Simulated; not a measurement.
# C4H8Sn: results and run times by method

C4H8Sn (SMILES CC1=C[CH]1[SnH3]) has 13 atoms, and is taken here as neutral and with spin multiplicity 1. A run at the CCSD(T)/def2-TZVPP level (286 basis functions) took 1.9 min, on one NVIDIA H100 GPU and 2 threads of an AMD EPYC 7R13 (Zen 3). Every run below took under five minutes.

Neighbour distances: Sn–C 2.15 Å, C–C 1.29 to 1.51 Å, Sn–H 1.71 Å, C–H 1.08 to 1.09 Å. Single points, run with an electronic-structure code. Settings: core potential. Hardware for each run: one NVIDIA H100 GPU and 2 threads of an AMD EPYC 7R13 (Zen 3).

| Method | Basis | Energy (hartree) | Correlation energy (hartree) | HOMO–LUMO gap (eV) | Dipole (D) | Wall time | Notes |
| --- | --- | --- | --- | --- | --- | --- | --- |
| PBE-D4 | def2-TZVPP (286 functions) | −371.26087 | – | 4.38 | 2.11 | 3.1 s | also forces |
| r²SCAN-D4 | def2-TZVPP (286 functions) | −371.45664 | – | 4.77 | 2.12 | 3.7 s | also forces |
| PBE0-D4 | def2-TZVPP (286 functions) | −371.29254 | – | 6.42 | – | 3.7 s |  |
| ωB97M-V | def2-TZVPP (286 functions) | −371.33772 | – | 10.25 | 1.93 | 7.5 s | also forces |
| ωB97X-V | def2-TZVPP (286 functions) | −371.41191 | – | 10.74 | – | 5.0 s |  |
| B2PLYP | def2-TZVPP (286 functions) | −371.11107 | – | – | – | 5.5 s | 8 frozen orbitals |
| MP2 | def2-QZVPP (550 functions) | −370.66492 | −1.24729 | – | – | 3.9 s | 8 frozen orbitals |
| CCSD(T) | def2-TZVPP (286 functions) | −370.48011 | −1.07109 | – | – | 1.9 min | 8 frozen orbitals |

No ratio to PBE-D4/def2-TZVPP is drawn for the higher levels, because of different settings or a GPU on a shared host.

The CCSD(T)/def2-TZVPP run was launched with `dft run in.yaml --threads 2 --pin off --events-out ev --progress --plain --max-ram 22528MiB --backend cuda --devices 0, --max-vram 18GiB`.

Each time is the wall time of a single run on a shared host, where other jobs can slow it. Other jobs may have used the GPU too. The times of the program are those of a development build of December 2026. Unless noted, its times include a search for a lower state from other starts. Results belong to these settings; their convergence is not shown here.
